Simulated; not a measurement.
Ag2Te at 3 levels of theory: results, times and hardware

Ag2Te has 3 atoms, and is taken here with a charge of −1 and with spin multiplicity 2. A run at the PBE0-D4/def2-TZVPD level (139 basis functions) finished in 3.4 s, on 4 threads of an Arm Neoverse V2, building on an earlier run.

Neighbour distances: Ag–Te 2.57 Å, Ag–Ag 2.88 Å. Single points, computed with an electronic-structure code. Settings: def2-TZVPD (139 functions); unrestricted; no search from other starts; core potential; started from an earlier run. Each one ran with 4 threads of an Arm Neoverse V2.

Method     Energy (hartree)  Wall time
PBE-D4     −562.16050        2.4 s
r²SCAN-D4  −562.33733        5.5 s
PBE0-D4    −562.13152        3.4 s

No ratio to PBE-D4 is drawn for r²SCAN-D4 or PBE0-D4, because of a start from an earlier run. The highest filled level lies above zero in at least one run, where the extra charge is then held only by the finite basis.

The PBE0-D4 run was launched with:
    dft run in.yaml --threads 4 --pin off --events-out ev --progress --plain --max-ram 3916MiB

Times are wall-clock times, each measured once on a shared host, where other jobs can slow it. The times of the program are those of a development build of December 2026. Results belong to these settings; their convergence is not shown here.
